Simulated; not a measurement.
# Timings for CHAlF2Se: LDA, CCSD(T) and more

CHAlF2Se (SMILES F[C]1(F)[AlH][Se]1) has 6 atoms, and is taken here as neutral and with spin multiplicity 1. A run at the CCSD(T)/def2-TZVPP level (197 basis functions) finished in 75 s, on 4 threads of an Arm Neoverse V1. Every run below took under five minutes.

Neighbour distances include: Al–Se 2.25 Å, C–Se 2.10 Å, Al–C 1.94 Å, C–F 1.34 Å. Single points, computed with an electronic-structure code. Hardware for each run: 4 threads of an Arm Neoverse V1.

| Method | Basis | Energy (hartree) | Correlation energy (hartree) | HOMO–LUMO gap (eV) | Dipole (D) | Wall time | Notes |
| --- | --- | --- | --- | --- | --- | --- | --- |
| LDA | def2-TZVPP (197 functions) | −2876.40825 | – | 3.38 | – | 0.95 s |  |
| BLYP-D4 | def2-TZVPP (197 functions) | −2882.50731 | – | 3.43 | – | 1.7 s |  |
| B97M-V | def2-TZVPP (197 functions) | −2881.91008 | – | 3.85 | – | 6.0 s |  |
| r²SCAN-D4 | def2-TZVPP (197 functions) | −2882.34044 | – | 3.93 | 2.82 | 3.6 s | also forces |
| HSE06-D4 | def2-TZVPP (197 functions) | −2881.83663 | – | 4.56 | – | 2.6 s |  |
| PBE0-D4 | def2-TZVPP (197 functions) | −2881.84913 | – | 5.32 | – | 2.3 s |  |
| r²SCANh-D4 | def2-TZVPP (197 functions) | −2882.31993 | – | 4.61 | – | 3.8 s |  |
| B2PLYP | def2-TZVPP (197 functions) | −2881.84275 | – | – | – | 4.0 s | 17 frozen orbitals |
| MP2 | def2-QZVPP (360 functions) | −2880.60162 | −1.36261 | – | – | 13 s | 17 frozen orbitals |
| RPA@PBE | def2-TZVPP (197 functions) | −2880.61707 | −1.51826 | – | – | 3.4 s | 17 frozen orbitals |
| CCSD(T) | def2-TZVPP (197 functions) | −2880.21958 | −1.04474 | – | – | 75 s | 17 frozen orbitals |

At the same numerical settings on the same kind of machine, B2PLYP/def2-TZVPP took about 2.3 times as long as BLYP-D4/def2-TZVPP, RPA@PBE/def2-TZVPP about 2.0 times and CCSD(T)/def2-TZVPP about 44 times. No ratio to BLYP-D4/def2-TZVPP is drawn for r²SCAN-D4/def2-TZVPP or MP2/def2-QZVPP, since the runs differ in settings.

Times are wall-clock times, each measured once on a shared host, where other jobs can slow it. The program was a development build of December 2026, and later builds may differ in speed. Unless noted, its times include a search for a lower state from other starts. The results hold for the settings shown, and need not be converged.
